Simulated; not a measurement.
# What PBE0 and CCSD(T) cost for C3H3GaLi

C3H3GaLi has 8 atoms, and is taken here with a charge of −1 and with spin multiplicity 1. A run at the CCSD(T)/def2-SVPD level (134 basis functions) needed 30 s, on 2 threads of an Arm Neoverse V1. Every run below took under a minute.

Neighbour distances include: Ga–C 1.92 Å, C–C 1.27 to 1.36 Å, Li–C 2.13 to 2.26 Å, C–H 1.09 Å. Single points, run with an electronic-structure code. Each run used 2 threads of an Arm Neoverse V1.

| Method | Basis | Energy (hartree) | Correlation energy (hartree) | HOMO–LUMO gap (eV) | Wall time | Notes |
| --- | --- | --- | --- | --- | --- | --- |
| PBE0 | def2-TZVPD (209 functions) | −2048.07951 | – | 3.24 | 8.4 s | also forces |
| MP2 | def2-TZVPPD (238 functions) | −2046.77571 | −0.75089 | – | 11 s | 12 frozen orbitals |
| CCSD(T) | def2-SVPD (134 functions) | −2046.33915 | −0.69503 | – | 30 s | 12 frozen orbitals |

No ratio to PBE0/def2-TZVPD is drawn for MP2/def2-TZVPPD or CCSD(T)/def2-SVPD, since the runs differ in settings.

The CCSD(T)/def2-SVPD run was launched with `dft run input.yaml --threads 2 --pin off --max-ram 4350MiB --events-out events.jsonl --progress --plain --runs-dir runs`.

Each time is the wall time of a single run on a host shared with other jobs, which makes it rough. The times of the program are those of a development build of December 2026. Unless noted, its times include a search for a lower state from other starts. Results belong to these settings; their convergence is not shown here.
